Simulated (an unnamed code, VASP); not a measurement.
# What r²SCAN cost for Cs3SbF6

The system is a crystal of composition Cs3SbF6. A relaxation of cell and atoms at the r²SCAN+rVV10 level (10 atoms, 4×4×4 k mesh) took 2.7 min in the unnamed code, on 4 threads of an Intel Xeon at 2.5 GHz (Skylake/Cascade Lake).

Starting cell: 10 atoms, space group R-3, edges of 6.855 Å, angles of 62.3°, 23.94 Å³ per atom. Relaxation of cell and atoms, computed with the unnamed code. Settings: plane waves to 500 eV with PAW; a 4×4×4 k mesh; no spin polarisation. r²SCAN+rVV10 took 2.7 min on 4 threads of an Intel Xeon at 2.5 GHz (Skylake/Cascade Lake). Result: relaxed volume 23.54 Å³/atom, gap 4.38 eV.

The cell is the same as at the start above. Single point with forces, stress and fields on a grid, run with VASP 6.6.1. Settings: plane waves to 600 eV with PAW (Cs_sv, F, Sb); a 4×4×4 k mesh; no spin polarisation. PBEsol result: gap 4.07 eV, pressure −0.3 GPa, largest force 0.067 eV/Å.

The r²SCAN+rVV10 run was launched with `dft run input.yaml --threads 4 --pin off --max-ram 4608MiB --backend cpu --events-out ev --progress --plain --runs-dir out`.

Times are wall-clock times, each measured once on a host shared with other jobs, which makes it rough. The unnamed code was a development build of December 2026, and later builds may differ in speed. Gaps are read on the k mesh, which can miss the band edges. Results belong to these settings; their convergence is not shown here.
